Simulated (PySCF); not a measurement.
# The cost of calculations on C4H12BF2N

C4H12BF2N (SMILES [BH3-][N+](C)(C)CC(F)F) has 20 atoms, and is taken here as neutral and with spin multiplicity 1. An NMR calculation at the PBE0/pcSseg-1 level (196 basis functions) finished in 98 s in PySCF, on 1 thread of an Intel Xeon at 2.5 GHz. Every run below took under five minutes.

Neighbour distances include: C–F 1.35 Å, C–N 1.48 Å, B–N 1.64 Å, C–C 1.51 Å. NMR calculations, run with PySCF 2.14.0 (with in-house routines). Settings: pcSseg-1 (196 functions); density fitting. Hardware for each run: 1 thread of an Intel Xeon at 2.5 GHz.

| Method | Mean C shielding (ppm) | Mean H shielding (ppm) | HOMO–LUMO gap (eV) | Wall time | Notes |
| --- | --- | --- | --- | --- | --- |
| CAM-B3LYP | 108.4 | 28.62 | 11.09 | 98 s |  |
| PBE0 | 111.3 | 28.53 | 8.74 | 98 s | also field gradients |

No cost ratio is given, since the runs differ in settings.

Times are wall-clock times, each measured once on a host shared with other jobs, which makes it rough. The results hold for the settings shown, and need not be converged.
